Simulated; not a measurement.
# C10H22N2OSiTi: results and run times by method

C10H22N2OSiTi has 37 atoms, and is taken here as neutral and with spin multiplicity 1. A run at the CCSD(T)/def2-mTZVP level (373 basis functions) finished in 27 s, on one NVIDIA H100 GPU and 11 threads of an AMD EPYC 7R13 (Zen 3). Every run below took under a minute.

Neighbour distances include: Ti–O 1.83 Å, Ti–N 1.90 to 1.91 Å, Ti–C 2.36 to 2.90 Å, Si–C 1.86 Å. Single points, computed with an electronic-structure code. Hardware for each run: one NVIDIA H100 GPU and 11 threads of an AMD EPYC 7R13 (Zen 3).

| Method | Basis | Energy (hartree) | Correlation energy (hartree) | HOMO–LUMO gap (eV) | Dipole (D) | Wall time | Notes |
| --- | --- | --- | --- | --- | --- | --- | --- |
| BLYP-D4 | def2-TZVPP (817 functions) | −1718.17459 | – | 2.86 | – | 2.9 s |  |
| revPBE-D4 | def2-TZVPP (817 functions) | −1718.10625 | – | 2.88 | – | 2.8 s |  |
| B97M-V | def2-TZVPP (817 functions) | −1718.03336 | – | 3.21 | – | 4.3 s |  |
| r²SCAN-D4 | def2-TZVPP (817 functions) | −1717.96290 | – | 3.14 | 2.29 | 3.9 s | also forces |
| HSE06-D4 | def2-TZVPP (817 functions) | −1717.29349 | – | 4.16 | – | 3.6 s |  |
| LC-ωPBE | def2-TZVPP (817 functions) | −1717.66501 | – | 9.65 | – | 4.2 s |  |
| PBE0-D4 | def2-TZVPP (817 functions) | −1717.34387 | – | 4.93 | – | 3.2 s |  |
| PBE-QIDH | def2-TZVPP (817 functions) | −1717.04063 | – | – | – | 6.0 s | 23 frozen orbitals |
| MP2 | def2-TZVPP (817 functions) | −1715.83413 | −2.97356 | – | – | 3.9 s | 23 frozen orbitals |
| RPA@PBE | def2-TZVPP (817 functions) | −1717.42324 | −4.78021 | – | – | 9.0 s | 23 frozen orbitals |
| CCSD(T) | def2-mTZVP (373 functions) | −1715.35988 | −2.59505 | – | – | 27 s | 23 frozen orbitals |

No ratio to BLYP-D4/def2-TZVPP is drawn for the higher levels, because of different settings or a GPU on a shared host.

The CCSD(T)/def2-mTZVP run was launched with `dft run in.yaml --threads 11 --pin off --events-out ev --progress --plain --max-ram 110592MiB --backend cuda --devices 0, --max-vram 75GiB`.

Each time is the wall time of a single run on a shared host, where other jobs can slow it. The times of the program are those of a development build of December 2026. Unless noted, its times include a search for a lower state from other starts. Results belong to these settings; their convergence is not shown here.
